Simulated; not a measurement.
# Timings for C2H6MoOS: HF and r²SCAN

C2H6MoOS has 11 atoms, and is taken here as neutral and with spin multiplicity 1. A run at the r²SCAN-D4/def2-SVP level (121 basis functions) needed 5.1 s, on 2 threads of an Arm Neoverse V1.

Neighbour distances include: Mo–S 2.61 Å, Mo–O 1.65 Å, Mo–C 1.99 to 2.12 Å, C–S 1.63 Å. Single points, run with an electronic-structure code. Each one ran with 2 threads of an Arm Neoverse V1.
- r²SCAN-D4 (def2-SVP, 121 functions; no search from other starts; core potential): 5.1 s; energy −620.87572 hartree, HOMO–LUMO gap 0.99 eV
- HF (STO-3G, 57 functions): 3.3 s; energy −4480.78281 hartree

No cost ratio is given, since the runs differ in settings.

The r²SCAN-D4/def2-SVP run was launched with `dft run input.yaml --threads 2 --pin off --max-ram 5220MiB --events-out events.jsonl --progress --plain --runs-dir runs`.

Each time is the wall time of a single run on a shared host, where other jobs can slow it. The program was a development build of December 2026, and later builds may differ in speed. Unless noted, its times include a search for a lower state from other starts. The results hold for the settings shown, and need not be converged.
